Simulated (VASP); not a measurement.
# The cost of calculations on Zr2

The system is a slab of composition Zr2. A run at the r²SCAN level (2 atoms, 11×7×1 k mesh) finished in 6.3 min in VASP, with 1 MPI rank on an Intel Xeon. Every run below took under ten minutes.

Starting cell: 2 atoms, edges of 3.144, 3.144 and 18.547 Å, angles of 90°, 90° and 120°. Relaxation of the atoms, run with VASP 6.6.1. Settings: plane waves to 520 eV with PAW (Zr_sv); a 15×15×1 k mesh; no spin polarisation. LDA took 3.4 min with 1 MPI rank on an Intel Xeon. Result: no gap.

Another structure of this composition: 2 atoms, edges of 3.245, 5.155 and 16.937 Å, angles of 90°. Single point with forces, stress and fields on a grid, computed with VASP 6.6.1. Settings: plane waves to 440 eV with PAW (Zr_sv); an 11×7×1 k mesh; no spin polarisation. r²SCAN took 6.3 min with 1 MPI rank on an Intel Xeon. Result: no gap.

The time of r²SCAN includes a first step with PBE, which took 91 s.

Each step of the r²SCAN run was launched with `mpirun -np 1 vasp_std > vasp.out`.

Times are wall-clock times, each measured once on a host shared with other jobs, which makes it rough. Results belong to these settings; their convergence is not shown here.
